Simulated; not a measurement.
How long does PBE0 take for CW?

CW has 2 atoms, and is taken here with a charge of −1 and with spin multiplicity 4, which need not be its ground state. A run at the PBE0-D4/def2-SVPD level (55 basis functions) finished in 1.8 s, on 2 threads of an Arm Neoverse V1.

Neighbour distances: W–C 1.74 Å. Single points, run with an electronic-structure code. Settings: unrestricted; core potential. Each run used 2 threads of an Arm Neoverse V1.

Method     Basis                     Energy (hartree)  Wall time  Notes
LDA        def2-TZVPPD               −104.56890        5.9 s
PBE-D4     def2-TZVPPD               −105.04035        11 s
r²SCAN-D4  def2-TZVPPD               −105.05577        25 s
B3LYP-D4   def2-TZVPPD               −105.06287        3.7 s
PBE0-D4    def2-SVPD (55 functions)  −104.92503        1.8 s
ωB97M-V    def2-TZVPPD               −104.91129        35 s
B2PLYP     def2-TZVPPD               −104.88302        6.4 s      1 frozen orbital

No ratio to PBE-D4/def2-TZVPPD is drawn for the higher levels, because of different settings or searches for a lower state. ⟨S²⟩ of the unrestricted determinant reaches 4.14, against 3.75 for a pure spin state.

The PBE0-D4/def2-SVPD run was launched with:
    dft run input.yaml --threads 2 --pin off --max-ram 5120MiB --backend cpu --events-out ev --progress --plain --runs-dir out

Each time is the wall time of a single run on a shared host, where other jobs can slow it. The times of the program are those of a development build of December 2026. Unless noted, its times include a search for a lower state from other starts. Results belong to these settings; their convergence is not shown here.
